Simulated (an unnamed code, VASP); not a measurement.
What PBE cost for EuIn

The system is a crystal of composition EuIn.

Cell: 2 atoms, space group P4/mmm, edges of 3.795, 3.795 and 4.301 Å, angles of 90°, 30.96 Å³ per atom. Single points, run with the unnamed code. Settings: plane waves to 420 eV with PAW; spin-polarised. Each run used 2 threads of an Arm Neoverse V1.

Method  k mesh   Gap (eV)  Pressure (GPa)  Net moment (μB)  Wall time  Notes
PBE     7×7×6    none      −0.3            7.00             6.8 s      also forces and stress
PBEsol  12×12×8  none      –               7.07             5.8 min    also bands on a path and analysis of states

No cost ratio is given, since the runs differ in settings.

Another cell: 2 atoms, space group Pm-3m, edges of 3.921, 3.921 and 3.923 Å, angles of 90°, 30.15 Å³ per atom. Single point with forces, stress, populations and fields on a grid, run with VASP 6.6.1. Settings: plane waves to 800 eV with PAW (Eu, In_d); a 7×7×7 k mesh; spin-polarised; r²SCAN-D4 with 1 MPI rank on an AMD EPYC (Zen 5). Result: no gap, pressure −0.2 GPa, net moment 6.99 μB.

Each step of the r²SCAN-D4 run was launched with:
    mpirun -np 1 vasp_std > vasp.out

Each time is the wall time of a single run on a host shared with other jobs, which makes it rough. The unnamed code was a development build of December 2026, and later builds may differ in speed. With spin, its times can include a search for a lower state. The results hold for the settings shown, and need not be converged.
